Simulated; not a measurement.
# How long does r²SCAN take for C3H8BNO2?

C3H8BNO2 (SMILES CCC#N.OBO) has 15 atoms, and is taken here as neutral and with spin multiplicity 1. A run at the r²SCAN-D4/def2-SVP level (138 basis functions) needed 0.54 s, on 4 threads of an AMD EPYC 9R45 (Zen 5).

Neighbour distances include: C–N 1.14 Å, B–O 1.35 Å, C–C 1.44 to 1.53 Å, O–H 0.96 Å. No bond of normal length joins C3H5N and BH3O2, which come within 2.06 Å. Single points, computed with an electronic-structure code. Each run used 4 threads of an AMD EPYC 9R45 (Zen 5).
- r²SCAN-D4 (def2-SVP, 138 functions; no search from other starts): 0.54 s; energy −348.81254 hartree
- HF (STO-3G, 43 functions): 0.08 s; energy −342.74186 hartree

No ratio is drawn from the two times, since the runs differ in settings.

The r²SCAN-D4/def2-SVP run was launched with `dft run input.yaml --threads 4 --pin off --max-ram 7830MiB --events-out events.jsonl --progress --plain --runs-dir runs`.

Each time is the wall time of a single run on a host shared with other jobs, which makes it rough. The times of the program are those of a development build of December 2026. Unless noted, its times include a search for a lower state from other starts. The results hold for the settings shown, and need not be converged.
